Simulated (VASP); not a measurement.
# How long does HSE06 take for AcI3?

The system is a crystal of composition AcI3. A run at the HSE06 level (4 atoms, 4×4×4 k mesh) took 17 min in VASP, with 4 MPI ranks on an Intel Xeon Platinum 8375C (Ice Lake).

Cell: 4 atoms, space group Pm-3m, edges of 6.510 Å, angles of 90°, 68.99 Å³ per atom. Single points, run with VASP 6.6.1. Settings: no spin polarisation.

| Method | Basis | k mesh | Gap (eV) | Pressure (GPa) | Wall time | Hardware | Notes |
| --- | --- | --- | --- | --- | --- | --- | --- |
| PBE | PAW (Ac, I), 500 eV | 6×6×6 | 3.03 | 0.0 | 1.7 min | 1 MPI rank, Intel Xeon |  |
| r²SCAN | PAW (Ac, I), 800 eV | 6×6×6 | 3.49 | 0.0 | 13 min | 1 MPI rank, Intel Xeon | also fields on a grid |
| HSE06 | PAW (Ac, I), 400 eV | 4×4×4 | 3.97 | −0.2 | 17 min | 4 MPI ranks, Intel Xeon Platinum 8375C (Ice Lake) | also fields on a grid |

No ratio to PBE is drawn for r²SCAN or HSE06, since the runs differ in hardware or settings. The times of r²SCAN and HSE06 include a first step with PBE, which took 2.9 min and 17 s.

Each step of the HSE06 run was launched with `mpirun -np 4 vasp_std > vasp.out`.

Each time is the wall time of a single run on a host shared with other jobs, which makes it rough. Gaps are read on the k mesh, which can miss the band edges. Results belong to these settings; their convergence is not shown here.
